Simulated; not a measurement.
# What PBE and r²SCAN cost for C16H8

The system is a slab of composition C16H8. A relaxation of the atoms at the r²SCAN level (24 atoms, 8×1×1 k mesh) took 1.7 min, on 8 threads of an Intel Xeon Platinum 8259CL (Cascade Lake). Every run below took under five minutes.

Starting cell: 24 atoms, edges of 4.260, 20.755 and 12.757 Å, angles of 90°. Relaxations of the atoms, run with an electronic-structure code. Further output: fields on a grid. Settings: an 8×1×1 k mesh; no spin polarisation.
- PBE (plane waves to 420 eV with PAW): 27 s on 8 threads of an Arm Neoverse V2; gap 1.02 eV
- r²SCAN (plane waves to 500 eV with PAW): 1.7 min on 8 threads of an Intel Xeon Platinum 8259CL (Cascade Lake); gap 1.17 eV

No ratio is drawn from the two times, since the runs differ in hardware and settings.

The r²SCAN run was launched with `dft run input.yaml --threads 8 --pin off --max-ram 12288MiB --backend cpu --events-out ev --progress --plain --runs-dir out`.

Times are wall-clock times, each measured once on a shared host, where other jobs can slow it. The program was a development build of December 2026, and later builds may differ in speed. Gaps lie between the cell's highest filled and lowest empty level on the k mesh. Results belong to these settings; their convergence is not shown here.
